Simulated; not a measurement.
# C5H9B: results and run times by method

C5H9B (SMILES BC=CC=CC) has 15 atoms, and is taken here as neutral and with spin multiplicity 1. A run at the CCSD(T)/def2-SVP level (129 basis functions) finished in 13 s, on 2 threads of an Intel Xeon 6975P-C (Granite Rapids). Every run below took under a minute.

Neighbour distances: C–C 1.35 to 1.49 Å, B–C 1.53 Å, C–H 1.10 Å, B–H 1.21 Å. Single points, run with an electronic-structure code. Each one ran with 2 threads of an Intel Xeon 6975P-C (Granite Rapids).

| Method | Basis | Energy (hartree) | Correlation energy (hartree) | Wall time | Notes |
| --- | --- | --- | --- | --- | --- |
| MP2 | def2-TZVPP (312 functions) | −220.21697 | −0.91632 | 11 s | 6 frozen orbitals |
| CCSD(T) | def2-SVP (129 functions) | −219.91473 | −0.85308 | 13 s | 6 frozen orbitals |

No ratio is drawn from the two times, since the runs differ in settings.

Another geometry was used too. Neighbour distances: C–C 1.34 to 1.49 Å, B–C 1.53 Å, C–H 1.08 to 1.09 Å, B–H 1.17 Å. Single point, computed with an electronic-structure code. Settings: def2-SVP (129 functions); no search from other starts. r²SCAN-D4 took 1.4 s on 2 threads of an Intel Xeon 6975P-C (Granite Rapids). Result: energy −220.43530 hartree, HOMO–LUMO gap 3.37 eV.

The CCSD(T)/def2-SVP run was launched with `dft run input.yaml --threads 2 --pin off --max-ram 5220MiB --events-out events.jsonl --progress --plain --runs-dir runs`.

Each time is the wall time of a single run on a shared host, where other jobs can slow it. The times of the program are those of a development build of December 2026. Unless noted, its times include a search for a lower state from other starts. The results hold for the settings shown, and need not be converged.
